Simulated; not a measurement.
# ZnI2: results and run times by method

ZnI2 has 3 atoms, and is taken here with a charge of −1 and with spin multiplicity 4, which need not be its ground state. A run at the CCSD(T)/def2-SVPD level (104 basis functions) needed 10 s, on 4 threads of an Arm Neoverse V2, building on an earlier run. Every run below took under a minute.

Neighbour distances: I–I 3.26 Å, Zn–I 2.81 Å. Single points, computed with an electronic-structure code. Settings: unrestricted; no search from other starts; core potential; started from an earlier run. Hardware for each run: 4 threads of an Arm Neoverse V2.

| Method | Basis | Energy (hartree) | Correlation energy (hartree) | Wall time | Notes |
| --- | --- | --- | --- | --- | --- |
| LDA | def2-TZVPD (169 functions) | −2371.11540 | – | 1.6 s |  |
| PBE-D4 | def2-TZVPD (169 functions) | −2374.55383 | – | 3.2 s |  |
| B97M-V | def2-TZVPD (169 functions) | −2374.44194 | – | 16 s |  |
| r²SCAN-D4 | def2-TZVPD (169 functions) | −2375.06085 | – | 8.0 s |  |
| B3LYP-D4 | def2-TZVPD (169 functions) | −2375.08522 | – | 5.5 s |  |
| BHLYP-D4 | def2-TZVPD (169 functions) | −2374.70311 | – | 9.0 s |  |
| PBE0-D4 | def2-TZVPD (169 functions) | −2374.62098 | – | 5.5 s |  |
| MP2 | def2-TZVPD (169 functions) | −2372.54839 | −1.38958 | 3.9 s | 17 frozen orbitals |
| RPA@PBE | def2-TZVPD (169 functions) | −2372.83587 | −1.74309 | 6.5 s | 17 frozen orbitals |
| CCSD(T) | def2-SVPD (104 functions) | −2371.44667 | −0.54708 | 10 s | 17 frozen orbitals |

No ratio to PBE-D4/def2-TZVPD is drawn for the higher levels, because of different settings or a start from an earlier run. The highest filled level lies above zero in at least one run, where the extra charge is then held only by the finite basis.

The CCSD(T)/def2-SVPD run was launched with `dft run in.yaml --threads 4 --pin off --events-out ev --progress --plain --max-ram 3916MiB`.

Each time is the wall time of a single run on a shared host, where other jobs can slow it. The program was a development build of December 2026, and later builds may differ in speed. Results belong to these settings; their convergence is not shown here.
